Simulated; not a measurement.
# C2H2FNSe: results and run times by method

C2H2FNSe (SMILES N=C=C(F)[SeH]) has 7 atoms, and is taken here as neutral and with spin multiplicity 1. A run at the CCSD(T)/def2-TZVPP level (200 basis functions) needed 49 s, on 4 threads of an Intel Xeon Platinum 8488C (Sapphire Rapids). Every run below took under a minute.

Neighbour distances include: C–Se 1.88 Å, C–F 1.35 Å, C–N 1.22 Å, C–C 1.31 Å. Single points, computed with an electronic-structure code. Each run used 4 threads of an Intel Xeon Platinum 8488C (Sapphire Rapids).

| Method | Basis | Energy (hartree) | Correlation energy (hartree) | HOMO–LUMO gap (eV) | Dipole (D) | Wall time | Notes |
| --- | --- | --- | --- | --- | --- | --- | --- |
| PBE-D4 | def2-TZVPP (200 functions) | −2632.98351 | – | 3.32 | 2.11 | 2.3 s | also forces |
| r²SCAN-D4 | def2-TZVPP (200 functions) | −2633.45865 | – | 3.73 | 2.19 | 2.0 s | also forces |
| B3LYP-D4 | def2-TZVPP (200 functions) | −2633.62885 | – | 5.15 | 2.20 | 2.4 s | also forces |
| PBE0-D4 | def2-TZVPP (200 functions) | −2633.05291 | – | 5.59 | – | 1.6 s |  |
| ωB97X-V | def2-TZVPP (200 functions) | −2633.28168 | – | 10.15 | – | 3.4 s |  |
| B2PLYP | def2-TZVPP (200 functions) | −2633.04319 | – | – | – | 3.0 s | 13 frozen orbitals |
| MP2 | def2-QZVPP (377 functions) | −2632.07943 | −1.38165 | – | – | 11 s | 13 frozen orbitals |
| CCSD(T) | def2-TZVPP (200 functions) | −2631.72110 | −1.08071 | – | – | 49 s | 13 frozen orbitals |

With matching settings and hardware, r²SCAN-D4/def2-TZVPP took about 0.88 times as long as PBE-D4/def2-TZVPP, and B3LYP-D4/def2-TZVPP about 1.1 times. A ratio under one can come from fewer iterations or a quieter host. No ratio to PBE-D4/def2-TZVPP is drawn for the other higher levels, since the runs differ in settings.

The CCSD(T)/def2-TZVPP run was launched with `dft run in.yaml --threads 4 --pin off --events-out ev --progress --plain --max-ram 10444MiB`.

Each time is the wall time of a single run on a host shared with other jobs, which makes it rough. The times of the program are those of a development build of December 2026. Unless noted, its times include a search for a lower state from other starts. The results hold for the settings shown, and need not be converged.
